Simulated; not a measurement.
# What LDA and CCSD(T) cost for CH6GaInO

CH6GaInO (SMILES [OH][GaH][CH2][InH2]) has 10 atoms, and is taken here as neutral and with spin multiplicity 1. A run at the CCSD(T)/def2-TZVPP level (244 basis functions) finished in 5.6 min, on 4 threads of an Arm Neoverse V1. Every run below took under ten minutes.

Neighbour distances include: In–C 2.16 Å, Ga–O 1.80 Å, Ga–C 1.95 Å, In–H 1.72 to 1.73 Å. Single points, computed with an electronic-structure code. Settings: core potential. Hardware for each run: 4 threads of an Arm Neoverse V1.

| Method | Basis | Energy (hartree) | Correlation energy (hartree) | HOMO–LUMO gap (eV) | Dipole (D) | Wall time | Notes |
| --- | --- | --- | --- | --- | --- | --- | --- |
| LDA | def2-TZVPP (244 functions) | −2227.68800 | – | 3.70 | – | 1.6 s |  |
| BLYP-D4 | def2-TZVPP (244 functions) | −2231.97496 | – | 3.69 | – | 3.2 s |  |
| B97M-V | def2-TZVPP (244 functions) | −2231.59198 | – | 4.05 | – | 13 s |  |
| r²SCAN-D4 | def2-TZVPP (244 functions) | −2231.97670 | – | 4.27 | 2.27 | 7.5 s | also forces |
| CAM-B3LYP-D4 | def2-TZVPP (244 functions) | −2232.03222 | – | 7.71 | – | 5.5 s |  |
| HSE06-D4 | def2-TZVPP (244 functions) | −2231.58721 | – | 4.89 | – | 4.8 s |  |
| PBE0-D4 | def2-TZVPP (244 functions) | −2231.59581 | – | 5.64 | – | 4.4 s |  |
| B2PLYP | def2-TZVPP (244 functions) | −2231.30804 | – | – | – | 8.5 s | 15 frozen orbitals |
| MP2 | def2-QZVPP (465 functions) | −2230.19283 | −1.41668 | – | – | 29 s | 15 frozen orbitals |
| RPA@PBE | def2-TZVPP (244 functions) | −2230.12086 | −1.46862 | – | – | 9.0 s | 15 frozen orbitals |
| CCSD(T) | def2-TZVPP (244 functions) | −2229.72792 | −0.99946 | – | – | 5.6 min | 15 frozen orbitals |

At the same numerical settings on the same kind of machine, B2PLYP/def2-TZVPP took about 5.2 times as long as LDA/def2-TZVPP, RPA@PBE/def2-TZVPP about 5.5 times and CCSD(T)/def2-TZVPP about 200 times. No ratio to LDA/def2-TZVPP is drawn for r²SCAN-D4/def2-TZVPP or MP2/def2-QZVPP, since the runs differ in settings.

The CCSD(T)/def2-TZVPP run was launched with `dft run in.yaml --threads 4 --pin off --events-out ev --progress --plain --max-ram 10444MiB`.

Times are wall-clock times, each measured once on a shared host, where other jobs can slow it. The program was a development build of December 2026, and later builds may differ in speed. Unless noted, its times include a search for a lower state from other starts. Results belong to these settings; their convergence is not shown here.
